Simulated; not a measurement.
NiGe at 2 levels of theory: results, times and hardware

The system is a crystal of composition NiGe. A run at the r²SCAN level (4 atoms, 12×12×8 k mesh) needed 31 s, on 1 thread of an Arm Neoverse V1. Every run below took under five minutes.

Cell: 4 atoms, space group P6_3/mmc, edges of 3.651, 3.651 and 4.928 Å, angles of 90°, 90° and 120°, 14.23 Å³ per atom. Single points with forces and stress, run with an electronic-structure code. Settings: a 12×12×8 k mesh; no spin polarisation. Each one ran with 1 thread of an Arm Neoverse V1.

Method  Basis        Gap (eV)  Pressure (GPa)  Wall time  Notes
PBE     PAW, 420 eV  none      0.0             62 s       also bands on a path, DOS, Bader charges, populations and fields on a grid
r²SCAN  PAW, 500 eV  none      −4.8            31 s

No cost ratio is given, since the runs differ in settings.

Starting cell: 4 atoms, space group P6_3/mmc, edges of 3.597, 3.597 and 4.908 Å, angles of 90°, 90° and 120°, 13.75 Å³ per atom. Relaxation of cell and atoms, run with an electronic-structure code. Settings: plane waves to 500 eV with PAW; a 12×12×10 k mesh; no spin polarisation. r²SCAN took 1.8 min on 1 thread of a virtual AMD Turin (Zen 5). Result: relaxed volume 13.75 Å³/atom, no gap.

The r²SCAN (single point) run was launched with:
    dft run input.yaml --threads 1 --pin off --max-ram 2560MiB --backend cpu --events-out ev --progress --plain --runs-dir out

Times are wall-clock times, each measured once on a host shared with other jobs, which makes it rough. The times of the program are those of a development build of December 2026. Results belong to these settings; their convergence is not shown here.
